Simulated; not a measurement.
What HF and r²SCAN cost for SnSiH4OCl

SnSiH4OCl (SMILES O[SiH2].[Cl][SnH]) has 8 atoms, and is taken here as neutral and with spin multiplicity 2. A run at the r²SCAN-D4/def2-SVP level (96 basis functions) needed 2.7 s, on 2 threads of an Intel Xeon Platinum 8375C (Ice Lake). Every run below took under ten seconds.

Neighbour distances include: Sn–Cl 2.38 Å, Si–O 1.66 Å, Sn–H 1.92 Å, Si–H 1.45 Å. No bond of normal length joins SnHCl and SiH3O, which come within 2.57 Å. Single points, computed with an electronic-structure code. Settings: unrestricted. Each run used 2 threads of an Intel Xeon Platinum 8375C (Ice Lake).

Method     Basis                    Energy (hartree)  Wall time  Notes
r²SCAN-D4  def2-SVP (96 functions)  −1041.33014       2.7 s      no search from other starts; core potential
HF         STO-3G (54 functions)    −6779.64290       1.5 s

No cost ratio is given, since the runs differ in settings.

The r²SCAN-D4/def2-SVP run was launched with:
    dft run input.yaml --threads 2 --pin off --max-ram 4350MiB --events-out events.jsonl --progress --plain --runs-dir runs

Each time is the wall time of a single run on a shared host, where other jobs can slow it. The program was a development build of December 2026, and later builds may differ in speed. Unless noted, its times include a search for a lower state from other starts. The results hold for the settings shown, and need not be converged.
